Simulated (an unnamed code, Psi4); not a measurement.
# BGeNH5: results and run times by method

BGeNH5 has 8 atoms, and is taken here as neutral and with spin multiplicity 2.

Neighbour distances include: Ge–N 1.87 Å, B–N 1.38 Å, Ge–H 1.53 to 1.54 Å, N–H 1.02 Å. Single points, computed with the unnamed code. Settings: def2-TZVP (140 functions); unrestricted. Hardware for each run: 1 thread of an Arm Neoverse V2.

| Method | Energy (hartree) | Wall time |
| --- | --- | --- |
| PBE | −2159.16297 | 4.5 s |
| HF | −2157.42030 | 2.6 s |

No ratio is drawn from the two times, since the runs differ in settings.

Another geometry was used too. Neighbour distances include: Ge–N 1.85 Å, B–N 1.39 Å, Ge–H 1.53 to 1.54 Å, N–H 1.01 Å. Single point, computed with Psi4 1.11. Settings: def2-SVP (85 functions); unrestricted; density fitting. B3LYP-D3(BJ) result: energy −2159.30401 hartree, dipole 2.15 D.

The B3LYP-D3(BJ)/def2-SVP run was launched with `python calc.py`.

Times are wall-clock times, each measured once on a shared host, where other jobs can slow it. The times of the unnamed code are those of a development build of December 2026. Unless noted, its times include a search for a lower state from other starts. Results belong to these settings; their convergence is not shown here.
